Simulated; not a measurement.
Cd3H12Se3 at 7 levels of theory: results, times and hardware

Cd3H12Se3 has 18 atoms, and is taken here as neutral and with spin multiplicity 1. A run at the RPA@PBE/def2-SVP level (249 basis functions) finished in 24 s, on 4 threads of an Arm Neoverse V1, building on an earlier run. Every run below took under a minute.

Neighbour distances: Cd–Se 3.30 Å, Cd–H 1.70 Å, Se–H 1.48 Å. No bond of normal length joins CdH2, CdH4Se and CdH6Se2, which come within 3.30 Å. Single points, computed with an electronic-structure code. Settings: no search from other starts. Each one ran with 4 threads of an Arm Neoverse V1.

Method     Basis                      Energy (hartree)  Correlation energy (hartree)  HOMO–LUMO gap (eV)  Dipole (D)  Wall time  Notes
PBE-D4     def2-SVP (249 functions)   −7712.96794       –                             4.49                –           6.0 s      core potential; started from an earlier run
r²SCAN-D4  def2-TZVP (336 functions)  −7715.20224       –                             4.70                0.13        24 s       core potential; started from an earlier run; also forces
HF         STO-3G (147 functions)     −23362.28233      –                             15.22               –           5.5 s
PBE0-D4    def2-SVP (249 functions)   −7713.18273       –                             6.51                –           14 s       core potential; started from an earlier run
B2PLYP     def2-TZVP (336 functions)  −7713.44549       –                             –                   –           43 s       27 frozen orbitals; core potential; started from an earlier run
MP2        def2-SVP (249 functions)   −7707.91459       −1.94731                      –                   –           17 s       27 frozen orbitals; core potential; started from an earlier run
RPA@PBE    def2-SVP (249 functions)   −7708.68091       −2.83095                      –                   –           24 s       27 frozen orbitals; core potential; started from an earlier run

No ratio to PBE-D4/def2-SVP is drawn for the higher levels, because of different settings or a start from an earlier run.

The RPA@PBE/def2-SVP run was launched with:
    dft run in.yaml --threads 4 --pin off --events-out ev --progress --plain --max-ram 4787MiB

Times are wall-clock times, each measured once on a shared host, where other jobs can slow it. The program was a development build of December 2026, and later builds may differ in speed. Results belong to these settings; their convergence is not shown here.
